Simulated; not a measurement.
# How long does CCSD(T) take for C2HAlCa?

C2HAlCa has 5 atoms, and is taken here as neutral and with spin multiplicity 1. A run at the CCSD(T)/def2-TZVPP level (154 basis functions) finished in 77 s, on 1 thread of an Arm Neoverse V1.

Neighbour distances include: Ca–Al 3.15 Å, Ca–C 2.62 Å, Al–C 2.09 Å, C–C 1.24 Å. Single points, computed with an electronic-structure code. Hardware for each run: 1 thread of an Arm Neoverse V1.

| Method | Basis | Energy (hartree) | Correlation energy (hartree) | HOMO–LUMO gap (eV) | Dipole (D) | Wall time | Notes |
| --- | --- | --- | --- | --- | --- | --- | --- |
| PBE0 | def2-TZVPD (162 functions) | −996.36737 | – | 1.90 | 3.62 | 10 s | also forces |
| CCSD(T) | def2-TZVPP (154 functions) | −995.56563 | −0.63819 | – | – | 77 s | 12 frozen orbitals |

No cost ratio is given, since the runs differ in settings.

Another geometry was used too. Neighbour distances include: Ca–Al 2.80 Å, Ca–C 2.81 Å, Al–C 2.03 Å, C–C 1.22 Å. Single point, run with an electronic-structure code. Settings: def2-SVP (75 functions); no search from other starts. r²SCAN-D4 took 2.9 s on 1 thread of an Arm Neoverse V1. Result: energy −996.37385 hartree.

The CCSD(T)/def2-TZVPP run was launched with `dft run input.yaml --threads 1 --pin off --max-ram 2610MiB --events-out events.jsonl --progress --plain --runs-dir runs`.

Each time is the wall time of a single run on a host shared with other jobs, which makes it rough. The program was a development build of December 2026, and later builds may differ in speed. Unless noted, its times include a search for a lower state from other starts. Results belong to these settings; their convergence is not shown here.
